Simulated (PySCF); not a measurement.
# Timings for BiH2: HF and B3LYP

BiH2 has 3 atoms, and is taken here with a charge of +1 and with spin multiplicity 1. A run at the B3LYP level (36 basis functions) finished in 1.5 s in PySCF, on 2 threads of an AMD EPYC 7571, building on an earlier run. Every run below took under ten seconds.

Neighbour distances: Bi–H 1.79 Å. Single points with forces, computed with PySCF 2.14.0. Settings: Bi def2-SVP with ECP60, H def2-SVP (36 functions); density fitting; started from an earlier run. Hardware for each run: 2 threads of an AMD EPYC 7571.

| Method | Energy (hartree) | HOMO–LUMO gap (eV) | Wall time |
| --- | --- | --- | --- |
| HF | −214.39977 | 9.74 | 0.60 s |
| B3LYP | −215.56259 | 3.60 | 1.5 s |

No ratio is drawn from the two times, because of a start from an earlier run.

The B3LYP run was launched with `OMP_NUM_THREADS=2 python run.py`.

Each time is the wall time of a single run on a shared host, where other jobs can slow it. Results belong to these settings; their convergence is not shown here.
